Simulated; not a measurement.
# C12H10S2: results and run times by method

C12H10S2 (SMILES Sc1ccc(Sc2ccccc2)cc1) has 24 atoms, and is taken here as neutral and with spin multiplicity 3, which need not be its ground state. A run at the PBE0-D4/def2-TZVP level (506 basis functions) finished in 1.9 min, on 4 threads of an Arm Neoverse V1.

Neighbour distances: C–S 1.77 to 1.78 Å, C–C 1.40 to 1.41 Å, S–H 1.36 Å, C–H 1.10 Å. Single points, computed with an electronic-structure code. Settings: def2-TZVP (506 functions); unrestricted; no search from other starts. Hardware for each run: 4 threads of an Arm Neoverse V1.

| Method | Energy (hartree) | Wall time | Notes |
| --- | --- | --- | --- |
| PBE-D4 | −1258.84951 | 33 s | started from an earlier run |
| PBE0-D4 | −1258.93730 | 1.9 min |  |

No ratio is drawn from the two times, since the runs differ in settings.

The PBE0-D4 run was launched with `dft run in.yaml --threads 4 --pin off --events-out ev --progress --plain --max-ram 9574MiB`.

Each time is the wall time of a single run on a host shared with other jobs, which makes it rough. The program was a development build of December 2026, and later builds may differ in speed. The results hold for the settings shown, and need not be converged.
